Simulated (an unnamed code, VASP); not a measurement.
# The cost of calculations on K2Ca2C3O9

The system is a periodic cell of composition K2Ca2C3O9. A run at the r²SCAN level (32 atoms, 4×4×4 k mesh) finished in 5.2 min in the unnamed code, on 1 thread of an Arm Neoverse V1.

Cell: 32 atoms, space group R3, edges of 8.042 Å, angles of 108°, 13.16 Å³ per atom. Single points with forces, stress, populations and field gradients, computed with the unnamed code. Settings: a 4×4×4 k mesh; no spin polarisation. Each one ran with 1 thread of an Arm Neoverse V1.
- PBE (plane waves to 420 eV with PAW): 2.8 min; gap 4.95 eV, pressure 2.7 GPa, largest force 0.193 eV/Å
- r²SCAN (plane waves to 500 eV with PAW): 5.2 min; gap 5.54 eV, pressure −0.9 GPa, largest force 0.360 eV/Å

No cost ratio is given, since the runs differ in settings.

Another cell: 32 atoms, space group R3, edges of 8.042 Å, angles of 108°, 13.15 Å³ per atom. Single point with forces, stress and field gradients, run with VASP 6.6.1. Settings: plane waves to 580 eV with PAW (C, Ca_sv, K_sv, O); a 3×3×3 k mesh; no spin polarisation; r²SCAN. Result: gap 5.55 eV, pressure −0.4 GPa, largest force 0.189 eV/Å.

The r²SCAN (unnamed code) run was launched with `dft run input.yaml --threads 1 --pin off --max-ram 2560MiB --backend cpu --events-out ev --progress --plain --runs-dir out`.

Times are wall-clock times, each measured once on a shared host, where other jobs can slow it. The times of the unnamed code are those of a development build of December 2026. Gaps are read on the k mesh, which can miss the band edges. The results hold for the settings shown, and need not be converged.
